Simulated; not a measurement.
# CH3SiSn at 2 levels of theory: results, times and hardware

CH3SiSn (SMILES [SiH+]=[CH][SnH]) has 6 atoms, and is taken here with a charge of +1 and with spin multiplicity 1. A run at the r²SCAN-D4/def2-SVP level (73 basis functions) finished in 1.0 s, on 2 threads of an Arm Neoverse V2. Every run below took under ten seconds.

Neighbour distances include: Sn–C 2.35 Å, Si–C 1.74 Å, Sn–H 1.88 Å, Si–H 1.46 Å. Single points, run with an electronic-structure code. Hardware for each run: 2 threads of an Arm Neoverse V2.

| Method | Basis | Energy (hartree) | Wall time | Notes |
| --- | --- | --- | --- | --- |
| r²SCAN-D4 | def2-SVP (73 functions) | −543.20882 | 1.0 s | no search from other starts; core potential |
| HF | STO-3G (44 functions) | −6287.67658 | 0.24 s |  |

No cost ratio is given, since the runs differ in settings.

The r²SCAN-D4/def2-SVP run was launched with `dft run input.yaml --threads 2 --pin off --max-ram 4350MiB --events-out events.jsonl --progress --plain --runs-dir runs`.

Each time is the wall time of a single run on a shared host, where other jobs can slow it. The program was a development build of December 2026, and later builds may differ in speed. Unless noted, its times include a search for a lower state from other starts. Results belong to these settings; their convergence is not shown here.
